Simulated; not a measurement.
Timings for Fe3CoGe4: PBE and r²SCAN

The system is a crystal of composition Fe3CoGe4. A run at the r²SCAN level (8 atoms, 12×12×12 k mesh) took 23 min, on 4 threads of an Intel Xeon at 2.7 GHz.

Cell: 8 atoms, space group R3, edges of 4.659 Å, angles of 90°, 12.64 Å³ per atom. Single points with forces, stress and populations, run with an electronic-structure code. Settings: spin-polarised.

Method  Basis        k mesh    Gap (eV)  Pressure (GPa)  Largest force (eV/Å)  Net moment (μB)  Wall time  Hardware                                         Notes
PBE     PAW, 420 eV  6×6×6     none      −0.1            0.005                 3.17             35 s       4 threads, Intel Xeon Platinum 8375C (Ice Lake)
r²SCAN  PAW, 500 eV  12×12×12  none      −0.7            0.466                 4.63             23 min     4 threads, Intel Xeon at 2.7 GHz                 also bands on a path, DOS, Bader charges and fields on a grid

No cost ratio is given, since the runs differ in hardware and settings.

The r²SCAN run was launched with:
    dft run input.yaml --threads 4 --pin off --max-ram 8192MiB --backend cpu --events-out ev --progress --plain --runs-dir out

Each time is the wall time of a single run on a host shared with other jobs, which makes it rough. The program was a development build of December 2026, and later builds may differ in speed. With spin, its times can include a search for a lower state. Some runs may not have reached the lowest state. The results hold for the settings shown, and need not be converged.
